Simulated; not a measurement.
# CH2AlBSb at 2 levels of theory: results, times and hardware

CH2AlBSb (SMILES B[C]1=[Sb][Al]1) has 6 atoms, and is taken here as neutral and with spin multiplicity 2. A run at the r²SCAN-D4/def2-SVP level (82 basis functions) finished in 15 s, on 1 thread of an AMD EPYC (Zen 3). Every run below took under a minute.

Neighbour distances include: Al–Sb 2.83 Å, C–Sb 2.08 Å, Al–C 1.96 Å, B–C 1.52 Å. Single points, run with an electronic-structure code. Settings: unrestricted. Hardware for each run: 1 thread of an AMD EPYC (Zen 3).
- r²SCAN-D4 (def2-SVP, 82 functions; no search from other starts; core potential): 15 s; energy −546.63743 hartree
- HF (STO-3G, 48 functions): 19 s; energy −6553.21946 hartree

No cost ratio is given, since the runs differ in settings. ⟨S²⟩ of the unrestricted determinant reaches 1.56, against 0.75 for a pure spin state.

The r²SCAN-D4/def2-SVP run was launched with `dft run input.yaml --threads 1 --pin off --max-ram 2610MiB --events-out events.jsonl --progress --plain --runs-dir runs`.

Each time is the wall time of a single run on a host shared with other jobs, which makes it rough. The program was a development build of December 2026, and later builds may differ in speed. Unless noted, its times include a search for a lower state from other starts. The results hold for the settings shown, and need not be converged.
